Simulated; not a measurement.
# CHSi2Sn at 2 levels of theory: results, times and hardware

CHSi2Sn (SMILES [C]1[Si][SnH][Si]1) has 5 atoms, and is taken here as neutral and with spin multiplicity 2. A run at the r²SCAN-D4/def2-SVP level (81 basis functions) took 3.3 s, on 1 thread of an Intel Xeon 6975P-C (Granite Rapids). Every run below took under ten seconds.

Neighbour distances: Sn–Si 2.72 to 2.89 Å, Si–C 1.77 to 1.78 Å, Sn–H 1.93 Å. Single points, computed with an electronic-structure code. Settings: unrestricted. Each one ran with 1 thread of an Intel Xeon 6975P-C (Granite Rapids).

| Method | Basis | Energy (hartree) | Wall time | Notes |
| --- | --- | --- | --- | --- |
| r²SCAN-D4 | def2-SVP (81 functions) | −831.65909 | 3.3 s | no search from other starts; core potential |
| HF | STO-3G (51 functions) | −6572.26583 | 7.8 s |  |

No ratio is drawn from the two times, since the runs differ in settings. ⟨S²⟩ of the unrestricted determinant reaches 1.03, against 0.75 for a pure spin state.

The r²SCAN-D4/def2-SVP run was launched with `dft run input.yaml --threads 1 --pin off --max-ram 2610MiB --events-out events.jsonl --progress --plain --runs-dir runs`.

Each time is the wall time of a single run on a host shared with other jobs, which makes it rough. The times of the program are those of a development build of December 2026. Unless noted, its times include a search for a lower state from other starts. Results belong to these settings; their convergence is not shown here.
